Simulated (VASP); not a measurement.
# Ag3Sb2: results and run times by method

The system is a crystal of composition Ag3Sb2. A run at the r²SCAN level (5 atoms, 8×8×6 k mesh) finished in 8.5 min in VASP, with 1 MPI rank on an AMD EPYC (Zen 5). Every run below took under ten minutes.

Cell: 5 atoms, space group P4mm, edges of 4.205, 4.205 and 6.695 Å, angles of 90°, 23.68 Å³ per atom. Single points with forces and stress, run with VASP 6.6.1. Settings: an 8×8×6 k mesh; no spin polarisation.

| Method | Basis | Gap (eV) | Pressure (GPa) | Largest force (eV/Å) | Wall time | Hardware |
| --- | --- | --- | --- | --- | --- | --- |
| PBE | PAW (Ag, Sb), 500 eV | none | −0.1 | 0.016 | 86 s | 1 MPI rank, Intel Xeon |
| r²SCAN | PAW (Ag, Sb), 550 eV | none | −1.8 | 0.204 | 8.5 min | 1 MPI rank, AMD EPYC (Zen 5) |

No ratio is drawn from the two times, since the runs differ in hardware and settings. The time of r²SCAN includes a first step with PBE, which took 1.8 min.

Each step of the r²SCAN run was launched with `mpirun -np 1 vasp_std > vasp.out`.

Times are wall-clock times, each measured once on a host shared with other jobs, which makes it rough. Results belong to these settings; their convergence is not shown here.
